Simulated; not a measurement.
# The cost of calculations on C3H7O2

C3H7O2 (SMILES C[C+](O)CO) has 12 atoms, and is taken here with a charge of +1 and with spin multiplicity 1. A run at the r²SCAN-D4/def2-SVP level (105 basis functions) finished in 3.0 s, on 2 threads of an Intel Xeon at 2.5 GHz (Skylake/Cascade Lake).

Neighbour distances: C–O 1.27 to 1.39 Å, C–C 1.45 to 1.48 Å, O–H 0.97 to 0.98 Å, C–H 1.09 to 1.11 Å. Single points, run with an electronic-structure code. Each one ran with 2 threads of an Intel Xeon at 2.5 GHz (Skylake/Cascade Lake).

| Method | Basis | Energy (hartree) | Wall time | Notes |
| --- | --- | --- | --- | --- |
| r²SCAN-D4 | def2-SVP (105 functions) | −268.34038 | 3.0 s | no search from other starts |
| HF | STO-3G (32 functions) | −263.74500 | 0.35 s |  |

No cost ratio is given, since the runs differ in settings.

The r²SCAN-D4/def2-SVP run was launched with `dft run input.yaml --threads 2 --pin off --max-ram 4350MiB --events-out events.jsonl --progress --plain --runs-dir runs`.

Times are wall-clock times, each measured once on a host shared with other jobs, which makes it rough. The program was a development build of December 2026, and later builds may differ in speed. Unless noted, its times include a search for a lower state from other starts. The results hold for the settings shown, and need not be converged.
